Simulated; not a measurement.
# Timings for Ga48N48F: PBEsol and HSE06

The system is a supercell of composition Ga48N48F with a charge of +1 per cell. A run at the HSE06 level (97 atoms, 1×1×1 shifted k mesh) finished in 82 s, on one NVIDIA H100 GPU and 4 threads of an AMD EPYC 7R13 (Zen 3). Every run below took under five minutes.

Cell: 97 atoms, edges of 9.548, 11.025 and 10.371 Å, angles of 90°, 11.26 Å³ per atom. Single point with forces, populations, fields on a grid and analysis of states, run with an electronic-structure code. Settings: plane waves to 420 eV with PAW; a 1×1×1 shifted k mesh; no spin polarisation; symmetry off. HSE06 took 82 s on one NVIDIA H100 GPU and 4 threads of an AMD EPYC 7R13 (Zen 3). Result: gap 0.31 eV, largest force 0.170 eV/Å.

At one k point in this cell, the results of HSE06 may be off.

Starting cell: 97 atoms, edges of 9.548, 11.025 and 10.371 Å, angles of 90°, 11.26 Å³ per atom. Its atoms' positions may differ from those above. Relaxation of the atoms, computed with an electronic-structure code. Further output: populations and fields on a grid. Settings: plane waves to 420 eV with PAW; a 1×1×1 shifted k mesh; no spin polarisation; symmetry off. PBEsol took 13 s on one NVIDIA H100 GPU and 4 threads of an AMD EPYC 7R13 (Zen 3). Result: gap 0.07 eV.

The HSE06 run was launched with `dft run in.yaml --threads 4 --pin off --max-ram 42750MiB --runs-dir r --events-out ev --progress --plain --backend cuda --devices 0, --max-vram 37GiB`.

Times are wall-clock times, each measured once on a shared host, where other jobs can slow it. Other jobs may have used the GPU too. The times of the program are those of a development build of December 2026. Gaps lie between the cell's highest filled and lowest empty level on the k mesh. The results hold for the settings shown, and need not be converged.
